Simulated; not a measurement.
The cost of calculations on CaAl2SiO6

The system is a crystal of composition CaAl2SiO6. A run at the r²SCAN level (20 atoms, 4×4×5 k mesh) needed 1.7 min, on 1 thread of an Intel Xeon Platinum 8259CL (Cascade Lake). Every run below took under five minutes.

Cell: 20 atoms, space group Cc, edges of 6.540, 6.540 and 5.325 Å, angles of 101.9°, 101.9° and 83.6°, 10.88 Å³ per atom. Single points with forces, stress, populations and field gradients, computed with an electronic-structure code. Settings: a 4×4×5 k mesh; no spin polarisation. Each run used 1 thread of an Intel Xeon Platinum 8259CL (Cascade Lake).

Method  Basis        Gap (eV)  Pressure (GPa)  Largest force (eV/Å)  Wall time
PBE     PAW, 420 eV  4.60      −0.1            0.089                 53 s
r²SCAN  PAW, 500 eV  5.32      −5.7            0.388                 1.7 min

No ratio is drawn from the two times, since the runs differ in settings.

The r²SCAN run was launched with:
    dft run input.yaml --threads 1 --pin off --max-ram 2560MiB --backend cpu --events-out ev --progress --plain --runs-dir out

Times are wall-clock times, each measured once on a shared host, where other jobs can slow it. The times of the program are those of a development build of December 2026. Gaps are read on the k mesh, which can miss the band edges. The results hold for the settings shown, and need not be converged.
